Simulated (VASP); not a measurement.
# Timings for TlO3I: LDA, PBE0 and more

The system is a crystal of composition TlO3I. A run at the PBE0 level (5 atoms, 3×3×3 k mesh) needed 3.7 min in VASP, with 1 MPI rank on an Intel Xeon Platinum 8488C (Sapphire Rapids). Every run below took under ten minutes.

Starting cell: 5 atoms, space group Pm-3m, edges of 4.250 Å, angles of 90°, 15.35 Å³ per atom. Relaxations of cell and atoms, computed with VASP 6.6.1. Settings: plane waves to 600 eV with PAW (I, O, Tl_d); no spin polarisation.

| Method | k mesh | Relaxed volume (Å³/atom) | Gap (eV) | Wall time | Hardware |
| --- | --- | --- | --- | --- | --- |
| LDA | 4×4×4 | 14.37 | none | 46 s | 1 MPI rank, Intel Xeon |
| PBEsol | 5×5×5 | 14.70 | 1.17 | 83 s | 1 MPI rank, Intel Xeon Platinum 8481C (Sapphire Rapids) |
| r²SCAN | 10×10×10 | 14.82 | none | 5.4 min | 1 × NVIDIA H100 + 1 MPI rank, Intel Xeon Platinum 8481C (Sapphire Rapids) |

No ratio to LDA is drawn for r²SCAN, since the runs differ in hardware and settings. The time of r²SCAN includes a first step with PBE, which took 63 s.

Another cell: 5 atoms, space group Pm-3m, edges of 4.270 Å, angles of 90°, 15.57 Å³ per atom. Single point with fields on a grid, computed with VASP 6.6.1. Settings: plane waves to 520 eV with PAW (I, O, Tl_d); a 3×3×3 k mesh; no spin polarisation. PBE0 took 3.7 min with 1 MPI rank on an Intel Xeon Platinum 8488C (Sapphire Rapids). Result: gap 3.81 eV, pressure −8.2 GPa.

The time of PBE0 includes a first step with PBE, which took 7.7 s.

Each step of the PBE0 run was launched with `mpirun -np 1 vasp_std > vasp.out`.

Times are wall-clock times, each measured once on a host shared with other jobs, which makes it rough. Other jobs may have used the GPU too. Gaps are read on the k mesh, which can miss the band edges. The results hold for the settings shown, and need not be converged.
